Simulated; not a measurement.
# The cost of calculations on BH3OF

BH3OF has 6 atoms, and is taken here as neutral and with spin multiplicity 2. A geometry optimisation at the B3LYP/6-31G* level (51 basis functions) took 18 s, on 1 thread of an Arm Neoverse V1.

Neighbour distances at the start: B–O 1.33 Å, F–H 0.93 Å, O–H 0.97 Å, B–H 1.20 Å. No bond of normal length joins BH2O and HF, which come within 2.38 Å. Geometry optimisation, computed with an electronic-structure code. Settings: 6-31G* (51 functions); unrestricted. B3LYP took 18 s on 1 thread of an Arm Neoverse V1. Result: energy −201.66071 hartree, dipole 3.61 D.

Neighbour distances at the start: B–O 1.34 Å, F–H 0.91 Å, O–H 0.95 Å, B–H 1.20 Å. No bond of normal length joins BH2O and HF, which come within 2.41 Å. Geometry optimisation, computed with an electronic-structure code. Settings: def2-SVP (57 functions); unrestricted. HF took 12 s on 1 thread of an Arm Neoverse V1. Result: energy −200.55394 hartree, dipole 3.42 D.

The B3LYP/6-31G* run was launched with `dft run input.yaml --threads 1 --pin off --max-ram 2048MiB --backend cpu --events-out ev --progress --plain --runs-dir out`.

Each time is the wall time of a single run on a host shared with other jobs, which makes it rough. The program was a development build of December 2026, and later builds may differ in speed. Unless noted, its times include a search for a lower state from other starts. Results belong to these settings; their convergence is not shown here.
